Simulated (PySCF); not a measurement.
# C5H15NOSi: results and run times by method

C5H15NOSi (SMILES CCN[SiH2]OC(C)C) has 23 atoms, and is taken here as neutral and with spin multiplicity 1. An NMR calculation at the PBE0/pcSseg-1 level (218 basis functions) needed 36 s in PySCF, on 1 thread of an Arm Neoverse V2.

Neighbour distances include: Si–O 1.67 Å, Si–N 1.71 Å, C–O 1.41 Å, C–N 1.45 Å. NMR calculations, run with PySCF 2.14.0 (with in-house routines). Settings: pcSseg-1 (218 functions); density fitting. Each one ran with 1 thread of an Arm Neoverse V2.
- PBE0 (also field gradients): 36 s; mean C shielding 147.2 ppm, mean H shielding 29.28 ppm, HOMO–LUMO gap 8.16 eV
- mPW1PW91: 33 s; mean C shielding 146.3 ppm, mean H shielding 29.34 ppm, HOMO–LUMO gap 8.21 eV

No ratio is drawn from the two times, since the runs differ in settings.

Times are wall-clock times, each measured once on a host shared with other jobs, which makes it rough. The results hold for the settings shown, and need not be converged.
